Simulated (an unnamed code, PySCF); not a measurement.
# C3H7BFN at 3 levels of theory: results, times and hardware

C3H7BFN (SMILES CC#[N+][BH2-]CF) has 13 atoms, and is taken here as neutral and with spin multiplicity 1. A TDDFT calculation at the PBE0/def2-SVPD level (179 basis functions) needed 21 s in PySCF, on 1 thread of an Arm Neoverse V1.

Neighbour distances include: C–F 1.39 Å, C–N 1.15 Å, C–C 1.43 Å, B–N 1.47 Å. TDDFT calculations with polarisability, computed with PySCF 2.14.0 (with in-house routines). Settings: density fitting. Each one ran with 1 thread of an Arm Neoverse V1.

| Method | Basis | Lowest singlet excitation (eV) | HOMO–LUMO gap (eV) | Wall time | Notes |
| --- | --- | --- | --- | --- | --- |
| revPBE | aug-pcSseg-1 (219 functions) | 4.54 | 4.47 | 31 s | 1 singlet and 2 triplets; Tamm–Dancoff |
| PBE0 | def2-SVPD (179 functions) | 5.46 | 6.78 | 21 s | 6 singlets and 2 triplets; also fields on a grid |

No cost ratio is given, since the runs differ in settings.

Neighbour distances include: C–F 1.39 Å, C–N 1.15 Å, C–C 1.43 Å, B–N 1.47 Å. Single point, computed with the unnamed code. Settings: def2-SVP (119 functions); no search from other starts; r²SCAN-D4. Result: energy −297.55468 hartree.

The r²SCAN-D4/def2-SVP run was launched with `dft run input.yaml --threads 2 --pin off --max-ram 4350MiB --events-out events.jsonl --progress --plain --runs-dir runs`.

Times are wall-clock times, each measured once on a shared host, where other jobs can slow it. The results hold for the settings shown, and need not be converged.
